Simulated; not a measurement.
# What HF and r²SCAN cost for CH3BeN

CH3BeN has 6 atoms, and is taken here as neutral and with spin multiplicity 1. A run at the r²SCAN-D4/def2-SVP level (52 basis functions) needed 2.7 s, on 1 thread of an AMD EPYC (Zen 3).

Neighbour distances: C–N 1.17 Å, Be–N 1.53 Å, Be–H 1.27 Å. No bond of normal length joins CHBeN, H and H, which come within 0.78 Å. Single points, run with an electronic-structure code. Each one ran with 1 thread of an AMD EPYC (Zen 3).
- r²SCAN-D4 (def2-SVP, 52 functions; no search from other starts): 2.7 s; energy −109.19399 hartree
- HF (STO-3G, 18 functions): 0.37 s; energy −107.26770 hartree

No cost ratio is given, since the runs differ in settings. A busy host probably lengthened the run of r²SCAN-D4/def2-SVP.

The r²SCAN-D4/def2-SVP run was launched with `dft run input.yaml --threads 1 --pin off --max-ram 2610MiB --events-out events.jsonl --progress --plain --runs-dir runs`.

Times are wall-clock times, each measured once on a shared host, where other jobs can slow it. The program was a development build of December 2026, and later builds may differ in speed. Unless noted, its times include a search for a lower state from other starts. Results belong to these settings; their convergence is not shown here.
